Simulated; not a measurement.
# The cost of calculations on AlGe20H32

AlGe20H32 has 53 atoms, and is taken here as neutral and with spin multiplicity 2. A run at the PBE0-D4/def2-TZVP level (1189 basis functions) finished in 43 s, on one NVIDIA H100 GPU and 11 threads of an AMD EPYC 7R13 (Zen 3). Every run below took under a minute.

Neighbour distances: Ge–Ge 2.45 to 2.47 Å, Al–Ge 2.51 to 2.52 Å, Ge–H 1.56 to 1.57 Å, Al–H 1.62 Å. Single points, computed with an electronic-structure code. Settings: def2-TZVP (1189 functions); unrestricted; no search from other starts; density fitting. Hardware for each run: one NVIDIA H100 GPU and 11 threads of an AMD EPYC 7R13 (Zen 3).
- PBE-D4 (started from an earlier run): 16 s; energy −41795.74829 hartree
- PBE0-D4: 43 s; energy −41796.87233 hartree
- r²SCAN0-D4 (started from an earlier run): 53 s; energy −41801.59239 hartree

No ratio to PBE-D4 is drawn for PBE0-D4 or r²SCAN0-D4, because of different settings or a start from an earlier run.

The PBE0-D4 run was launched with `dft run in.yaml --threads 11 --pin off --events-out ev --progress --plain --max-ram 174080MiB --backend cuda --devices 0, --max-vram 75GiB`.

Each time is the wall time of a single run on a host shared with other jobs, which makes it rough. The program was a development build of December 2026, and later builds may differ in speed. Results belong to these settings; their convergence is not shown here.
